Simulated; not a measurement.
How long does CCSD(T) take for GaAlSnH2F2?

GaAlSnH2F2 has 7 atoms, and is taken here as neutral and with spin multiplicity 1. A run at the CCSD(T)/def2-SVP level (114 basis functions) took 12 s, on 2 threads of an Intel Xeon 6975P-C (Granite Rapids). Every run below took under a minute.

Neighbour distances include: Ga–Sn 2.59 Å, Al–Sn 2.68 Å, Ga–Al 2.82 Å, Ga–F 2.15 Å. Single points, run with an electronic-structure code. Settings: core potential. Each one ran with 2 threads of an Intel Xeon 6975P-C (Granite Rapids).

Method   Basis                       Energy (hartree)  Correlation energy (hartree)  HOMO–LUMO gap (eV)  Dipole (D)  Wall time  Notes
PBE0     def2-TZVPD (251 functions)  −2582.19388       –                             4.79                2.14        8.7 s      also forces
MP2      def2-TZVPP (230 functions)  −2579.94253       −1.13035                      –                   –           5.7 s      20 frozen orbitals
CCSD(T)  def2-SVP (114 functions)    −2579.00274       −0.78793                      –                   –           12 s       20 frozen orbitals

No ratio to PBE0/def2-TZVPD is drawn for MP2/def2-TZVPP or CCSD(T)/def2-SVP, since the runs differ in settings.

The CCSD(T)/def2-SVP run was launched with:
    dft run input.yaml --threads 2 --pin off --max-ram 4350MiB --events-out events.jsonl --progress --plain --runs-dir runs

Times are wall-clock times, each measured once on a shared host, where other jobs can slow it. The times of the program are those of a development build of December 2026. Unless noted, its times include a search for a lower state from other starts. The results hold for the settings shown, and need not be converged.
